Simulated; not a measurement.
# The cost of calculations on BSi2ClF

BSi2ClF (SMILES F[Si]1=[Si]B1Cl) has 5 atoms, and is taken here as neutral and with spin multiplicity 2. A run at the MP2/def2-TZVPP level (188 basis functions) finished in 30 s, on 1 thread of an Intel Xeon Platinum 8488C (Sapphire Rapids). Every run below took under a minute.

Neighbour distances: Si–Si 2.19 Å, Si–F 1.64 Å, B–Cl 1.74 Å, B–Si 1.95 to 2.01 Å. Single points, run with an electronic-structure code. Settings: unrestricted. Each one ran with 1 thread of an Intel Xeon Platinum 8488C (Sapphire Rapids).
- PBE0 (def2-TZVPD, 209 functions; also forces): 20 s; energy −1163.44833 hartree, dipole 1.02 D
- MP2 (def2-TZVPP, 188 functions; 17 frozen orbitals): 30 s; energy −1162.29530 hartree, correlation energy −0.73951 hartree
- CCSD(T) (def2-SVP, 82 functions; 17 frozen orbitals): 18 s; energy −1161.66088 hartree, correlation energy −0.62398 hartree

No ratio to PBE0/def2-TZVPD is drawn for MP2/def2-TZVPP or CCSD(T)/def2-SVP, since the runs differ in settings.

Another geometry was used too. Neighbour distances: Si–Si 2.24 Å, Si–F 1.65 Å, B–Cl 1.75 Å, B–Si 1.91 to 1.94 Å. Single point, run with an electronic-structure code. Settings: def2-SVP (82 functions); unrestricted; no search from other starts. r²SCAN-D4 took 4.2 s on 1 thread of an Intel Xeon Platinum 8488C (Sapphire Rapids). Result: energy −1163.31783 hartree.

The MP2/def2-TZVPP run was launched with `dft run input.yaml --threads 1 --pin off --max-ram 2610MiB --events-out events.jsonl --progress --plain --runs-dir runs`.

Each time is the wall time of a single run on a host shared with other jobs, which makes it rough. The times of the program are those of a development build of December 2026. Unless noted, its times include a search for a lower state from other starts. Results belong to these settings; their convergence is not shown here.
